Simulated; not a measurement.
# The cost of calculations on BSiN2H3

BSiN2H3 (SMILES B=NN=[SiH2]) has 7 atoms, and is taken here as neutral and with spin multiplicity 1. A run at the r²SCAN-D4/def2-SVP level (75 basis functions) needed 5.7 s, on 1 thread of an Intel Xeon at 2.5 GHz (Skylake/Cascade Lake). Every run below took under ten seconds.

Neighbour distances include: Si–N 1.62 Å, N–N 1.31 Å, B–N 1.24 Å, Si–H 1.45 to 1.46 Å. Single points, run with an electronic-structure code. Hardware for each run: 1 thread of an Intel Xeon at 2.5 GHz (Skylake/Cascade Lake).

| Method | Basis | Energy (hartree) | Wall time | Notes |
| --- | --- | --- | --- | --- |
| r²SCAN-D4 | def2-SVP (75 functions) | −425.27078 | 5.7 s | no search from other starts |
| HF | STO-3G (27 functions) | −419.07954 | 0.90 s |  |

No ratio is drawn from the two times, since the runs differ in settings. A busy host probably lengthened the run of r²SCAN-D4/def2-SVP.

The r²SCAN-D4/def2-SVP run was launched with `dft run input.yaml --threads 1 --pin off --max-ram 2610MiB --events-out events.jsonl --progress --plain --runs-dir runs`.

Each time is the wall time of a single run on a host shared with other jobs, which makes it rough. The program was a development build of December 2026, and later builds may differ in speed. Unless noted, its times include a search for a lower state from other starts. The results hold for the settings shown, and need not be converged.
